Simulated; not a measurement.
# Na2Pb4 at 8 levels of theory: results, times and hardware

Na2Pb4 has 6 atoms, and is taken here as neutral and with spin multiplicity 1. A run at the CCSD(T)/def2-SVP level (134 basis functions) needed 58 s, on 4 threads of an Arm Neoverse V2, building on an earlier run. Every run below took under a minute.

Neighbour distances: Pb–Pb 3.08 to 3.16 Å, Na–Pb 3.09 to 3.69 Å. Single points, computed with an electronic-structure code. Settings: no search from other starts; core potential; started from an earlier run. Each run used 4 threads of an Arm Neoverse V2.

| Method | Basis | Energy (hartree) | Correlation energy (hartree) | HOMO–LUMO gap (eV) | Dipole (D) | Wall time | Notes |
| --- | --- | --- | --- | --- | --- | --- | --- |
| PBE-D4 | def2-TZVP (264 functions) | −1096.18814 | – | 0.76 | 0.03 | 5.5 s | also forces |
| B97M-V | def2-TZVP (264 functions) | −1096.16470 | – | 0.76 | – | 18 s |  |
| r²SCAN-D4 | def2-TZVP (264 functions) | −1096.56914 | – | 0.82 | – | 10 s |  |
| HSE06-D4 | def2-TZVP (264 functions) | −1096.06729 | – | 1.13 | – | 8.0 s |  |
| PBE0-D4 | def2-TZVP (264 functions) | −1096.07673 | – | 1.78 | – | 11 s |  |
| ωB97M-V | def2-TZVP (264 functions) | −1095.92016 | – | 4.54 | – | 26 s |  |
| MP2 | def2-TZVP (264 functions) | −1093.19403 | −2.01785 | – | – | 15 s | 18 frozen orbitals |
| CCSD(T) | def2-SVP (134 functions) | −1091.53276 | −0.48897 | – | – | 58 s | 18 frozen orbitals |

No ratio to PBE-D4/def2-TZVP is drawn for the higher levels, since the runs differ in settings.

The CCSD(T)/def2-SVP run was launched with `dft run in.yaml --threads 4 --pin off --events-out ev --progress --plain --max-ram 4787MiB`.

Each time is the wall time of a single run on a host shared with other jobs, which makes it rough. The times of the program are those of a development build of December 2026. The results hold for the settings shown, and need not be converged.
